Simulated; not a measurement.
# How long does r²SCAN take for YPb3?

The system is a crystal of composition YPb3. A run at the r²SCAN level (4 atoms, 10×10×10 k mesh) took 55 s, on 1 thread of an Arm Neoverse V1. Every run below took under a minute.

Starting cell: 4 atoms, space group I4/mmm, edges of 5.460 Å, angles of 113.7°, 113.7° and 101.2°, 30.86 Å³ per atom. Relaxation of cell and atoms, computed with an electronic-structure code. Settings: plane waves to 420 eV with PAW; a 5×5×5 k mesh; no spin polarisation. PBE took 24 s on 1 thread of an Arm Neoverse V1. Result: relaxed volume 33.75 Å³/atom, no gap.

Another cell: 4 atoms, space group I4/mmm, edges of 6.374 Å, angles of 137.1°, 137.1° and 62.3°, 29.61 Å³ per atom. Single point with forces and stress, computed with an electronic-structure code. Settings: plane waves to 500 eV with PAW; a 10×10×10 k mesh; no spin polarisation. r²SCAN took 55 s on 1 thread of an Arm Neoverse V1. Result: no gap, pressure −1.2 GPa.

The r²SCAN run was launched with `dft run input.yaml --threads 1 --pin off --max-ram 2560MiB --backend cpu --events-out ev --progress --plain --runs-dir out`.

Each time is the wall time of a single run on a shared host, where other jobs can slow it. The times of the program are those of a development build of December 2026. Results belong to these settings; their convergence is not shown here.
